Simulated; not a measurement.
# How long does r²SCAN take for CoNi2Al3?

The system is a crystal of composition CoNi2Al3. A run at the r²SCAN level (6 atoms, 14×14×4 k mesh) finished in 3.8 min, on 1 thread of an Intel Xeon 6975P-C (Granite Rapids). Every run below took under five minutes.

Cell: 6 atoms, space group P4/mmm, edges of 2.852, 2.852 and 8.810 Å, angles of 90°, 11.95 Å³ per atom. Single points with forces, stress, bands on a path, DOS, Bader charges and populations, computed with an electronic-structure code. Settings: a 14×14×4 k mesh. Each run used 1 thread of an Intel Xeon 6975P-C (Granite Rapids).

| Method | Basis | Gap (eV) | Pressure (GPa) | Largest force (eV/Å) | Net moment (μB) | Wall time | Notes |
| --- | --- | --- | --- | --- | --- | --- | --- |
| PBE | PAW, 420 eV | none | 0.0 | 0.005 | – | 78 s | no spin polarisation; started from an earlier run; also fields on a grid |
| r²SCAN | PAW, 500 eV | none | −4.5 | 0.206 | 0.63 | 3.8 min | spin-polarised |

No ratio is drawn from the two times, since the runs differ in settings.

The r²SCAN run was launched with `dft run input.yaml --threads 1 --pin off --max-ram 2560MiB --backend cpu --events-out ev --progress --plain --runs-dir out`.

Times are wall-clock times, each measured once on a host shared with other jobs, which makes it rough. The program was a development build of December 2026, and later builds may differ in speed. With spin, its times can include a search for a lower state. Some runs may not have reached the lowest state. The results hold for the settings shown, and need not be converged.
